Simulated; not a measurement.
# What r²SCAN and HSE06 cost for Zn31BiSe32

The system is a supercell of composition Zn31BiSe32. A run at the HSE06 level (64 atoms, 1×1×1 shifted k mesh) finished in 84 s, on one NVIDIA GB200 GPU and 8 threads of an Arm Neoverse V2. Every run below took under five minutes.

Cell: 64 atoms, edges of 11.267 Å, angles of 90°, 22.35 Å³ per atom. Single points with forces, populations and analysis of states, run with an electronic-structure code. Settings: a 1×1×1 shifted k mesh; spin-polarised; symmetry off. Each one ran with one NVIDIA GB200 GPU and 8 threads of an Arm Neoverse V2.

| Method | Basis | Gap (eV) | Largest force (eV/Å) | Net moment (μB) | Wall time |
| --- | --- | --- | --- | --- | --- |
| r²SCAN | PAW, 500 eV | 0.90 | 0.146 | 1.00 | 8.4 s |
| HSE06 | PAW, 420 eV | – | 0.136 | – | 84 s |

No cost ratio is given, since the runs differ in settings. At one k point in this cell, the results of HSE06 may be off.

The HSE06 run was launched with `dft run in.yaml --threads 8 --pin off --max-ram 118750MiB --runs-dir r --events-out ev --progress --plain --backend cuda --devices 0, --max-vram 170GiB`.

Each time is the wall time of a single run on a shared host, where other jobs can slow it. Other jobs may have used the GPU too. The times of the program are those of a development build of December 2026. With spin, its times can include a search for a lower state. Gaps lie between the cell's highest filled and lowest empty level on the k mesh. Results belong to these settings; their convergence is not shown here.
